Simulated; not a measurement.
# What PBE and PBE0 cost for BeTaB

The system is a crystal of composition BeTaB. A run at the PBE0 level (3 atoms, 6×6×6 k mesh) needed 9.2 s, on 4 threads of an Arm Neoverse V2. Every run below took under a minute.

Starting cell: 3 atoms, space group P-6m2, edges of 3.249, 3.249 and 3.248 Å, angles of 90°, 90° and 120°, 9.90 Å³ per atom. Relaxations at fixed volume, computed with an electronic-structure code. Settings: an 8×8×8 k mesh; no spin polarisation. Each run used 4 threads of an Arm Neoverse V1.
- LDA (plane waves to 420 eV with PAW): 3.0 s; no gap
- PBEsol-D3(BJ) (plane waves to 420 eV with PAW): 3.2 s; no gap
- r²SCAN-D4 (plane waves to 500 eV with PAW): 5.1 s; no gap

No ratio to LDA is drawn for r²SCAN-D4, since the runs differ in settings.

The cell is the same as at the start above. Single points with forces, stress and populations, run with an electronic-structure code. Settings: plane waves to 420 eV with PAW; a 6×6×6 k mesh; no spin polarisation. Each run used 4 threads of an Arm Neoverse V2.
- PBE (also fields on a grid): 0.49 s; no gap, pressure 1.9 GPa
- HF (also DOS): 14 s; no gap, pressure 7.3 GPa
- PBE0 (also DOS): 9.2 s; no gap, pressure −2.1 GPa

At the same numerical settings on the same kind of machine, PBE0 took about 0.68 times as long as HF. A ratio under one can come from fewer iterations or a quieter host.

The PBE0 run was launched with `dft run input.yaml --threads 4 --pin off --max-ram 8192MiB --backend cpu --events-out ev --progress --plain --runs-dir out`.

Each time is the wall time of a single run on a host shared with other jobs, which makes it rough. The times of the program are those of a development build of December 2026. The results hold for the settings shown, and need not be converged.
